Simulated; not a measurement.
# How long does r²SCAN take for CuPb?

The system is a crystal of composition CuPb. A relaxation of cell and atoms at the r²SCAN level (4 atoms, 12×12×8 k mesh) needed 55 s, on 2 threads of an Intel Xeon Platinum 8488C (Sapphire Rapids). Every run below took under a minute.

Starting cell: 4 atoms, space group P6_3/mmc, edges of 4.211, 4.211 and 5.100 Å, angles of 90°, 90° and 120°, 19.58 Å³ per atom. Relaxation of cell and atoms, computed with an electronic-structure code. Settings: plane waves to 500 eV with PAW; a 12×12×8 k mesh; no spin polarisation. r²SCAN took 55 s on 2 threads of an Intel Xeon Platinum 8488C (Sapphire Rapids). Result: relaxed volume 20.71 Å³/atom, no gap.

Starting cell: 4 atoms, space group P6_3/mmc, edges of 4.602, 4.602 and 4.750 Å, angles of 90°, 90° and 120°, 21.78 Å³ per atom. Relaxation of cell and atoms, run with an electronic-structure code. Settings: plane waves to 420 eV with PAW; a 6×6×4 k mesh; no spin polarisation. PBE-D3(BJ) took 32 s on 1 thread of an Intel Xeon at 2.5 GHz (Skylake/Cascade Lake). Result: relaxed volume 21.81 Å³/atom, no gap.

The r²SCAN run was launched with `dft run input.yaml --threads 2 --pin off --max-ram 5120MiB --backend cpu --events-out ev --progress --plain --runs-dir out`.

Each time is the wall time of a single run on a shared host, where other jobs can slow it. The program was a development build of December 2026, and later builds may differ in speed. The results hold for the settings shown, and need not be converged.
